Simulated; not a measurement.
# Timings for Si3H5Br: HF and r²SCAN

Si3H5Br (SMILES [SiH][SiH2][SiH2]Br) has 9 atoms, and is taken here as neutral and with spin multiplicity 1. A run at the r²SCAN-D4/def2-SVP level (111 basis functions) finished in 1.9 s, on 2 threads of an Arm Neoverse V2.

Neighbour distances: Si–Br 2.27 Å, Si–Si 2.29 to 2.32 Å, Si–H 1.46 to 1.50 Å. Single points, computed with an electronic-structure code. Each one ran with 2 threads of an Arm Neoverse V2.
- r²SCAN-D4 (def2-SVP, 111 functions; no search from other starts): 1.9 s; energy −3444.92590 hartree
- HF (STO-3G, 50 functions): 0.20 s; energy −3404.37424 hartree

No cost ratio is given, since the runs differ in settings.

The r²SCAN-D4/def2-SVP run was launched with `dft run input.yaml --threads 2 --pin off --max-ram 4350MiB --events-out events.jsonl --progress --plain --runs-dir runs`.

Each time is the wall time of a single run on a shared host, where other jobs can slow it. The program was a development build of December 2026, and later builds may differ in speed. Unless noted, its times include a search for a lower state from other starts. The results hold for the settings shown, and need not be converged.
